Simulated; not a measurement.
# How long does CCSD(T) take for C5H10N2O?

C5H10N2O (SMILES CCN=CCC(N)=O) has 18 atoms, and is taken here as neutral and with spin multiplicity 1. A run at the CCSD(T)/def2-SVP level (162 basis functions) finished in 56 s, on 4 threads of an Arm Neoverse V2. Every run below took under a minute.

Neighbour distances include: C–O 1.23 Å, C–N 1.28 to 1.45 Å, C–C 1.50 to 1.54 Å, N–H 1.02 to 1.04 Å. Single points, computed with an electronic-structure code. Each one ran with 4 threads of an Arm Neoverse V2.

| Method | Basis | Energy (hartree) | Correlation energy (hartree) | Wall time | Notes |
| --- | --- | --- | --- | --- | --- |
| MP2 | def2-TZVPP (388 functions) | −380.54961 | −1.47859 | 11 s | 8 frozen orbitals |
| CCSD(T) | def2-SVP (162 functions) | −379.95093 | −1.31076 | 56 s | 8 frozen orbitals |

No cost ratio is given, since the runs differ in settings.

Another geometry was used too. Neighbour distances include: C–O 1.21 Å, C–N 1.26 to 1.43 Å, C–C 1.49 to 1.54 Å, N–H 1.01 Å. Single point, run with an electronic-structure code. Settings: def2-SVP (162 functions); no search from other starts. r²SCAN-D4 took 2.1 s on 4 threads of an Arm Neoverse V2. Result: energy −380.78537 hartree.

The CCSD(T)/def2-SVP run was launched with `dft run input.yaml --threads 4 --pin off --max-ram 7830MiB --events-out events.jsonl --progress --plain --runs-dir runs`.

Each time is the wall time of a single run on a shared host, where other jobs can slow it. The times of the program are those of a development build of December 2026. Unless noted, its times include a search for a lower state from other starts. The results hold for the settings shown, and need not be converged.
